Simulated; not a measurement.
# How long does HSE06 take for Si11N16?

The system is a supercell of composition Si11N16. A run at the HSE06 level (27 atoms, 1×1×1 shifted k mesh) finished in 8.2 s, on one NVIDIA H100 GPU and 2 threads of an AMD EPYC 7R13 (Zen 3).

Cell: 27 atoms, edges of 7.664, 7.664 and 5.853 Å, angles of 90°, 90° and 120°, 11.03 Å³ per atom. Single points with forces, computed with an electronic-structure code. Settings: a 1×1×1 shifted k mesh; no spin polarisation. Each one ran with one NVIDIA H100 GPU and 2 threads of an AMD EPYC 7R13 (Zen 3).
- LDA (plane waves to 420 eV with PAW): 1.8 s; gap 0.12 eV, largest force 0.334 eV/Å
- PBEsol (plane waves to 420 eV with PAW): 2.2 s; gap 0.13 eV, largest force 0.073 eV/Å
- r²SCAN (plane waves to 500 eV with PAW): 3.5 s; gap 0.18 eV, largest force 0.314 eV/Å
- HSE06 (plane waves to 420 eV with PAW): 8.2 s; gap 0.92 eV, largest force 0.569 eV/Å

No ratio to LDA is drawn for r²SCAN or HSE06, because of different settings or a GPU on a shared host. From LDA to HSE06 the gap goes from 0.12 to 0.92 eV. At one k point in this cell, the results of HSE06 may be off.

Times are wall-clock times, each measured once on a shared host, where other jobs can slow it. Other jobs may have used the GPU too. The times of the program are those of a development build of December 2026. Gaps lie between the cell's highest filled and lowest empty level on the k mesh. The 1×1×1 mesh is coarse, and a denser one would cost more. The results hold for the settings shown, and need not be converged.
